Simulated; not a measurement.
# C4Cl4Cu4O4 at 3 levels of theory: results, times and hardware

C4Cl4Cu4O4 has 16 atoms, and is taken here with a charge of −1 and with spin multiplicity 2. A run at the PBE0-D4/def2-TZVP level (576 basis functions) took 17 s, on one NVIDIA H100 GPU and 2 threads of an AMD EPYC 7R13 (Zen 3).

Neighbour distances: Cu–Cu 3.15 Å, Cu–Cl 2.40 Å, Cu–C 1.81 Å, C–O 1.14 Å. Single points, run with an electronic-structure code. Settings: def2-TZVP (576 functions); unrestricted; no search from other starts; density fitting. Each run used one NVIDIA H100 GPU and 2 threads of an AMD EPYC 7R13 (Zen 3).
- PBE-D4 (started from an earlier run): 15 s; energy −8854.77733 hartree
- LC-ωPBE (started from an earlier run): 30 s; energy −8855.23007 hartree
- PBE0-D4: 17 s; energy −8854.83959 hartree

No ratio to PBE-D4 is drawn for LC-ωPBE or PBE0-D4, because of different settings or a start from an earlier run. The highest filled level lies above zero in at least one run, where the extra charge is then held only by the finite basis.

The PBE0-D4 run was launched with `dft run in.yaml --threads 2 --pin off --events-out ev --progress --plain --max-ram 32768MiB --backend cuda --devices 0, --max-vram 18GiB`.

Each time is the wall time of a single run on a host shared with other jobs, which makes it rough. Other jobs may have used the GPU too. The program was a development build of December 2026, and later builds may differ in speed. Results belong to these settings; their convergence is not shown here.
